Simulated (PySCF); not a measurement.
# How long does PBE0 take for C2H8AlBCl2O?

C2H8AlBCl2O (SMILES C[O+]([AlH3-])CB(Cl)Cl) has 15 atoms, and is taken here as neutral and with spin multiplicity 1. An NMR calculation at the PBE0/pcSseg-1 level (180 basis functions) took 40 s in PySCF, on 1 thread of an AMD EPYC 7R43 (Zen 3). Every run below took under a minute.

Neighbour distances include: B–Cl 1.74 Å, Al–O 2.00 Å, C–O 1.42 Å, B–C 1.58 Å. NMR calculations, run with PySCF 2.14.0 (with in-house routines). Settings: pcSseg-1 (180 functions); density fitting. Each one ran with 1 thread of an AMD EPYC 7R43 (Zen 3).
- CAM-B3LYP: 47 s; mean C shielding 114.5 ppm, mean H shielding 27.45 ppm, HOMO–LUMO gap 7.95 eV
- PBE0 (also field gradients and fields on a grid): 40 s; mean C shielding 116.6 ppm, mean H shielding 27.33 ppm, HOMO–LUMO gap 5.39 eV

No ratio is drawn from the two times, since the runs differ in settings.

Times are wall-clock times, each measured once on a host shared with other jobs, which makes it rough. The results hold for the settings shown, and need not be converged.
